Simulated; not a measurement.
# C6H10N2: results and run times by method

C6H10N2 (SMILES N=C1C=CCCC1N) has 18 atoms, and is taken here as neutral and with spin multiplicity 1. A run at the CCSD(T)/def2-SVP level (162 basis functions) needed 2.1 min, on 2 threads of an Arm Neoverse V2. Every run below took under five minutes.

Neighbour distances: C–N 1.28 to 1.45 Å, C–C 1.35 to 1.53 Å, N–H 1.02 to 1.03 Å, C–H 1.10 to 1.11 Å. Single points, computed with an electronic-structure code. Each run used 2 threads of an Arm Neoverse V2.

| Method | Basis | Energy (hartree) | Correlation energy (hartree) | Wall time | Notes |
| --- | --- | --- | --- | --- | --- |
| MP2 | def2-TZVPP (388 functions) | −343.42717 | −1.39623 | 30 s | 8 frozen orbitals |
| CCSD(T) | def2-SVP (162 functions) | −342.90806 | −1.25806 | 2.1 min | 8 frozen orbitals |

No cost ratio is given, since the runs differ in settings.

Another geometry was used too. Neighbour distances: C–N 1.27 to 1.45 Å, C–C 1.33 to 1.53 Å, N–H 1.02 Å, C–H 1.08 to 1.10 Å. Single point, run with an electronic-structure code. Settings: def2-SVP (162 functions); no search from other starts. r²SCAN-D4 took 4.8 s on 2 threads of an Arm Neoverse V2. Result: energy −343.68202 hartree, HOMO–LUMO gap 3.50 eV.

The CCSD(T)/def2-SVP run was launched with `dft run input.yaml --threads 2 --pin off --max-ram 5220MiB --events-out events.jsonl --progress --plain --runs-dir runs`.

Each time is the wall time of a single run on a host shared with other jobs, which makes it rough. The times of the program are those of a development build of December 2026. Unless noted, its times include a search for a lower state from other starts. The results hold for the settings shown, and need not be converged.
